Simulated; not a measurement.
# Timings for CH8OSi2: revPBE and PBE0

CH8OSi2 (SMILES [SiH3]CO[SiH3]) has 12 atoms, and is taken here as neutral and with spin multiplicity 3, which need not be its ground state. A run at the PBE0/def2-TZVP level (184 basis functions) needed 3.3 s, on 4 threads of an Arm Neoverse V2. Every run below took under a minute.

Neighbour distances include: Si–O 1.65 Å, Si–C 1.89 Å, C–O 1.42 Å, Si–H 1.48 to 1.49 Å. Single point with forces, run with an electronic-structure code. Settings: def2-TZVP (184 functions); unrestricted; no search from other starts. PBE0 took 3.3 s on 4 threads of an Arm Neoverse V2. Result: energy −696.57706 hartree, dipole 2.68 D.

Another geometry was used too. Neighbour distances include: Si–O 1.51 Å, Si–C 2.15 Å, C–O 1.43 Å, Si–H 1.23 to 1.68 Å. No bond of normal length joins CH7OSi2 and H, which come within 2.06 Å. The geometry need not be a minimum. Single point, run with an electronic-structure code. Settings: cc-pVTZ-DK (240 functions); unrestricted. revPBE took 40 s on 4 threads of an Arm Neoverse V2. Result: energy −697.94849 hartree.

The PBE0/def2-TZVP run was launched with `dft run in.yaml --threads 4 --pin off --events-out ev --progress --plain --max-ram 10444MiB`.

Times are wall-clock times, each measured once on a shared host, where other jobs can slow it. The program was a development build of December 2026, and later builds may differ in speed. Unless noted, its times include a search for a lower state from other starts. The results hold for the settings shown, and need not be converged.
